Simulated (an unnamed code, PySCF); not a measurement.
# SiI4: results and run times by method

SiI4 (SMILES I[Si](I)(I)I) has 5 atoms, and is taken here as neutral and with spin multiplicity 1. A run at the CCSD(T)/def2-TZVPP level (242 basis functions) needed 23 s in the unnamed code, on one NVIDIA H100 GPU and 2 threads of an AMD EPYC 7R13 (Zen 3).

Neighbour distances: Si–I 2.43 Å. Single points, computed with the unnamed code. Settings: core potential.

| Method | Basis | Energy (hartree) | Correlation energy (hartree) | HOMO–LUMO gap (eV) | Wall time | Hardware | Notes |
| --- | --- | --- | --- | --- | --- | --- | --- |
| LDA | def2-TZVPP (242 functions) | −1477.70915 | – | 3.16 | 3.1 s | 2 threads, AMD EPYC 7R13 (Zen 3) |  |
| BLYP-D4 | def2-TZVPP (242 functions) | −1480.30197 | – | 3.15 | 5.5 s | 2 threads, AMD EPYC 7R13 (Zen 3) |  |
| B97M-V | def2-TZVPP (242 functions) | −1480.36622 | – | 3.83 | 22 s | 2 threads, AMD EPYC 7R13 (Zen 3) |  |
| r²SCAN-D4 | def2-TZVPP (242 functions) | −1480.95053 | – | 3.71 | 11 s | 2 threads, AMD EPYC 7R13 (Zen 3) | also forces |
| HSE06-D4 | def2-TZVPP (242 functions) | −1480.44268 | – | 4.34 | 12 s | 2 threads, AMD EPYC 7R13 (Zen 3) |  |
| PBE0-D4 | def2-TZVPP (242 functions) | −1480.45492 | – | 5.09 | 11 s | 2 threads, AMD EPYC 7R13 (Zen 3) |  |
| ωB97X-V | def2-TZVPP (242 functions) | −1480.40896 | – | 9.27 | 21 s | 2 threads, AMD EPYC 7R13 (Zen 3) |  |
| B2PLYP | def2-TZVPP (242 functions) | −1479.71589 | – | – | 18 s | 2 threads, AMD EPYC 7R13 (Zen 3) | 21 frozen orbitals |
| MP2 | def2-QZVPP (398 functions) | −1478.56311 | −2.80118 | – | 9.6 s | 1 × NVIDIA H100 + 2 threads, AMD EPYC 7R13 (Zen 3) | 21 frozen orbitals |
| RPA@PBE | def2-TZVPP (242 functions) | −1478.30900 | −2.61850 | – | 17 s | 2 threads, AMD EPYC 7R13 (Zen 3) | 21 frozen orbitals |
| CCSD(T) | def2-TZVPP (242 functions) | −1477.77719 | −2.02859 | – | 23 s | 1 × NVIDIA H100 + 2 threads, AMD EPYC 7R13 (Zen 3) | 21 frozen orbitals |

With matching settings and hardware, PBE0-D4/def2-TZVPP took about 3.4 times as long as LDA/def2-TZVPP, B2PLYP/def2-TZVPP about 5.9 times and RPA@PBE/def2-TZVPP about 5.5 times. No ratio to LDA/def2-TZVPP is drawn for r²SCAN-D4/def2-TZVPP, MP2/def2-QZVPP or CCSD(T)/def2-TZVPP, since the runs differ in hardware or settings.

Neighbour distances: Si–I 2.43 Å. Single points, computed with PySCF 2.14.0. Settings: density fitting; core potential. Hardware for each run: 2 threads of an Intel Xeon Platinum 8259CL (Cascade Lake).

| Method | Basis | Energy (hartree) | Correlation energy (hartree) | HOMO–LUMO gap (eV) | Notes |
| --- | --- | --- | --- | --- | --- |
| PBE-D4 | def2-TZVPP (242 functions) | −1480.32708 | – | 3.25 |  |
| r²SCAN-D4 | def2-TZVPP (242 functions) | −1480.95051 | – | 3.71 |  |
| ωB97M-V | def2-TZVPP (242 functions) | −1480.42340 | – | 8.93 |  |
| B2PLYP | def2-TZVPP (242 functions) | −1479.71586 | – | – | 21 frozen orbitals |
| MP2 | def2-TZVPP (242 functions) | −1477.85219 | −2.10371 | – | 21 frozen orbitals |
| CCSD(T) | def2-SVP (122 functions) | −1476.20893 | −0.60819 | – | 21 frozen orbitals |

The CCSD(T)/def2-TZVPP run was launched with `dft run in.yaml --threads 2 --pin off --events-out ev --progress --plain --max-ram 32768MiB --backend cuda --devices 0, --max-vram 18GiB`.

Each time is the wall time of a single run on a host shared with other jobs, which makes it rough. Other jobs may have used the GPU too. The unnamed code was a development build of December 2026, and later builds may differ in speed. Unless noted, its times include a search for a lower state from other starts. The results hold for the settings shown, and need not be converged.
